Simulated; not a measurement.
# How long does CCSDT(Q) take for SiNS?

SiNS has 3 atoms, and is taken here as neutral and with spin multiplicity 2. A run at the CCSDT(Q)/cc-pVTZ level (98 basis functions) finished in 1.9 min, on one NVIDIA H100 GPU and 2 threads of an AMD EPYC 7R13 (Zen 3). Every run below took under five minutes.

Neighbour distances: Si–S 2.15 Å, N–S 1.58 Å. Single points, run with an electronic-structure code. Settings: cc-pVTZ (98 functions).

| Method | Energy (hartree) | Correlation energy (hartree) | Wall time | Hardware | Notes |
| --- | --- | --- | --- | --- | --- |
| PBE | −741.96613 | – | 12 s | 1 × NVIDIA H100 + 2 threads, AMD EPYC 7R13 (Zen 3) | unrestricted |
| r²SCAN | −742.25955 | – | 8.0 s | 1 × NVIDIA H100 + 2 threads, AMD EPYC 7R13 (Zen 3) | unrestricted |
| HF | −740.85981 | – | 18 s | 1 thread, AMD EPYC 7R13 (Zen 3) | unrestricted |
| B3LYP | −742.37118 | – | 16 s | 1 × NVIDIA H100 + 2 threads, AMD EPYC 7R13 (Zen 3) | unrestricted |
| PBE0 | −742.01427 | – | 12 s | 1 × NVIDIA H100 + 2 threads, AMD EPYC 7R13 (Zen 3) | unrestricted |
| ωB97M-V | −742.27791 | – | 12 s | 1 × NVIDIA H100 + 2 threads, AMD EPYC 7R13 (Zen 3) | unrestricted |
| B2PLYP | −742.04760 | – | 21 s | 1 × NVIDIA H100 + 2 threads, AMD EPYC 7R13 (Zen 3) | 11 frozen orbitals; unrestricted |
| RPA@PBE | −741.51484 | −0.73739 | 6.0 s | 1 × NVIDIA H100 + 2 threads, AMD EPYC 7R13 (Zen 3) | 11 frozen orbitals; unrestricted |
| CCSD(T) | −741.30265 | −0.52005 | 23 s | 1 × NVIDIA H100 + 2 threads, AMD EPYC 7R13 (Zen 3) | 11 frozen orbitals; restricted open-shell |
| CCSDT(Q) | −741.30863 | −0.52603 | 1.9 min | 1 × NVIDIA H100 + 2 threads, AMD EPYC 7R13 (Zen 3) | 11 frozen orbitals; restricted open-shell |

No ratio to PBE is drawn for the higher levels, because of different settings or searches for a lower state. ⟨S²⟩ of the unrestricted determinant reaches 1.82, against 0.75 for a pure spin state. CCSDT(Q) lies 5.98 millihartree below CCSD(T). The T1 diagnostic reaches 0.061, so coupled cluster is less dependable here than usual.

The CCSDT(Q) run was launched with `dft run in.yaml --threads 2 --pin off --events-out ev --progress --plain --max-ram 16896MiB --backend cuda --devices 0, --max-vram 18GiB`.

Times are wall-clock times, each measured once on a shared host, where other jobs can slow it. Other jobs may have used the GPU too. The times of the program are those of a development build of December 2026. Unless noted, its times include a search for a lower state from other starts. The results hold for the settings shown, and need not be converged.
